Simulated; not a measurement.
# How long does MP2 take for CH4BNO?

CH4BNO has 8 atoms, and is taken here with a charge of +1 and with spin multiplicity 2. A run at the MP2/def2-QZVPP level (348 basis functions) took 65 s, on 2 threads of an Arm Neoverse V1.

Neighbour distances include: C–N 1.27 Å, B–O 1.34 Å, B–C 1.59 Å, O–H 0.97 Å. Single points, computed with an electronic-structure code. Settings: unrestricted. Hardware for each run: 2 threads of an Arm Neoverse V1.

| Method | Basis | Energy (hartree) | Correlation energy (hartree) | Wall time | Notes |
| --- | --- | --- | --- | --- | --- |
| PBE-D4 | def2-TZVPP (180 functions) | −194.83394 | – | 4.8 s |  |
| r²SCAN-D4 | def2-TZVPP (180 functions) | −194.95517 | – | 9.0 s |  |
| B3LYP-D4 | def2-TZVPP (180 functions) | −195.07292 | – | 5.5 s |  |
| PBE0-D4 | def2-TZVPP (180 functions) | −194.83082 | – | 4.8 s |  |
| ωB97M-V | def2-TZVPP (180 functions) | −194.98120 | – | 20 s |  |
| B2PLYP | def2-TZVPP (180 functions) | −194.90392 | – | 12 s | 4 frozen orbitals |
| MP2 | def2-TZVPP (180 functions) | −194.59426 | −0.64018 | 9.5 s | 4 frozen orbitals |
| MP2 | def2-QZVPP (348 functions) | −194.65022 | −0.68721 | 65 s | 4 frozen orbitals |

No ratio to PBE-D4/def2-TZVPP is drawn for the higher levels, because of different settings or searches for a lower state.

The MP2/def2-QZVPP run was launched with `dft run in.yaml --threads 2 --pin off --events-out ev --progress --plain --max-ram 4352MiB`.

Each time is the wall time of a single run on a shared host, where other jobs can slow it. The times of the program are those of a development build of December 2026. Unless noted, its times include a search for a lower state from other starts. The results hold for the settings shown, and need not be converged.
